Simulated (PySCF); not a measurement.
# How long does PBE0 take for C6H11GeNO?

C6H11GeNO (SMILES CC(=O)N[CH]1C=C[CH2][GeH2]1) has 20 atoms, and is taken here as neutral and with spin multiplicity 1. An NMR calculation at the PBE0/pcSseg-1 level (232 basis functions) finished in 1.8 min in PySCF, on 1 thread of an Arm Neoverse N1.

Neighbour distances include: Ge–C 1.99 Å, C–O 1.22 Å, C–N 1.35 to 1.45 Å, C–C 1.34 to 1.51 Å. NMR calculations, computed with PySCF 2.14.0 (with in-house routines). Settings: pcSseg-1 (232 functions); density fitting. Hardware for each run: 1 thread of an Arm Neoverse N1.

| Method | Mean C shielding (ppm) | Mean H shielding (ppm) | HOMO–LUMO gap (eV) | Wall time | Notes |
| --- | --- | --- | --- | --- | --- |
| B97-2 | 95.6 | 27.94 | 6.85 | 98 s |  |
| PBE0 | 94.7 | 27.81 | 7.14 | 1.8 min | also field gradients |

No ratio is drawn from the two times, since the runs differ in settings.

Times are wall-clock times, each measured once on a shared host, where other jobs can slow it. The results hold for the settings shown, and need not be converged.
